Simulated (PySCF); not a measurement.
How long does TPSSh take for C2CeN2?

C2CeN2 has 5 atoms, and is taken here as neutral and with spin multiplicity 1. A run at the TPSSh level (87 basis functions) finished in 4.7 s in PySCF, on 2 threads of an Arm Neoverse V1, building on an earlier run. Every run below took under ten seconds.

Neighbour distances: Ce–C 2.60 Å, C–N 1.17 Å. Single points with forces, computed with PySCF 2.14.0. Settings: Ce lcecp-0-SVP with ECP48, C def2-SVP, N def2-SVP (87 functions); density fitting; 2 f electrons in the core, outside the multiplicity; started from an earlier run. Each one ran with 2 threads of an Arm Neoverse V1.

Method  Energy (hartree)  HOMO–LUMO gap (eV)  Dipole (D)  Wall time
revPBE  −212.22520        3.44                7.83        3.8 s
TPSSh   −212.24433        4.63                8.11        4.7 s

No ratio is drawn from the two times, because of a start from an earlier run.

The TPSSh run was launched with:
    OMP_NUM_THREADS=2 python run.py

Times are wall-clock times, each measured once on a shared host, where other jobs can slow it. Results belong to these settings; their convergence is not shown here.
